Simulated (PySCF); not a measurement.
C8H9BGeO2S: results and run times by method

C8H9BGeO2S (SMILES OB(O)c1cc2sccc2c[c]1[GeH3]) has 22 atoms, and is taken here as neutral and with spin multiplicity 1. A run at the B3LYP/def2-SVP level (249 basis functions) took 28 s in PySCF, on 1 thread of an AMD EPYC 7B13 (Zen 3). Every run below took under five minutes.

Neighbour distances include: Ge–C 1.96 Å, C–S 1.73 to 1.74 Å, B–O 1.35 to 1.36 Å, C–C 1.35 to 1.43 Å. Single point, run with PySCF 2.14.0 (with in-house routines). Settings: def2-SVP (249 functions); density fitting. B3LYP took 28 s on 1 thread of an AMD EPYC 7B13 (Zen 3). Result: energy −2960.19079 hartree, HOMO–LUMO gap 4.87 eV, dipole 2.84 D.

The geometry is the same as above. NMR calculation, computed with PySCF 2.14.0 (with in-house routines). Settings: 6-31G* (222 functions); density fitting. KT2 took 89 s on 1 thread of an AMD EPYC 7B13 (Zen 3). Result: mean C shielding 77.4 ppm, mean H shielding 26.81 ppm, HOMO–LUMO gap 3.59 eV.

Times are wall-clock times, each measured once on a host shared with other jobs, which makes it rough. Results belong to these settings; their convergence is not shown here.
